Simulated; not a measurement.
# How long does PBE0 take for C2H6CuN4S2?

C2H6CuN4S2 has 15 atoms, and is taken here with a charge of −1 and with spin multiplicity 3, which need not be its ground state. A run at the PBE0-D4/def2-TZVP level (341 basis functions) finished in 49 s, on 4 threads of an Arm Neoverse V2. Every run below took under a minute.

Neighbour distances: Cu–N 1.92 to 2.11 Å, C–S 1.60 Å, C–N 1.20 Å, N–H 1.02 Å. Single points, computed with an electronic-structure code. Settings: def2-TZVP (341 functions); unrestricted; no search from other starts. Hardware for each run: 4 threads of an Arm Neoverse V2.

| Method | Energy (hartree) | Wall time | Notes |
| --- | --- | --- | --- |
| LDA | −2727.98473 | 7.5 s | started from an earlier run |
| PBE-D4 | −2735.04524 | 14 s | started from an earlier run |
| PBE0-D4 | −2735.08554 | 49 s |  |

No ratio to PBE-D4 is drawn for PBE0-D4, since the runs differ in settings. The highest filled level lies above zero in at least one run, where the extra charge is then held only by the finite basis.

The PBE0-D4 run was launched with `dft run in.yaml --threads 4 --pin off --events-out ev --progress --plain --max-ram 6963MiB`.

Each time is the wall time of a single run on a host shared with other jobs, which makes it rough. The times of the program are those of a development build of December 2026. The results hold for the settings shown, and need not be converged.
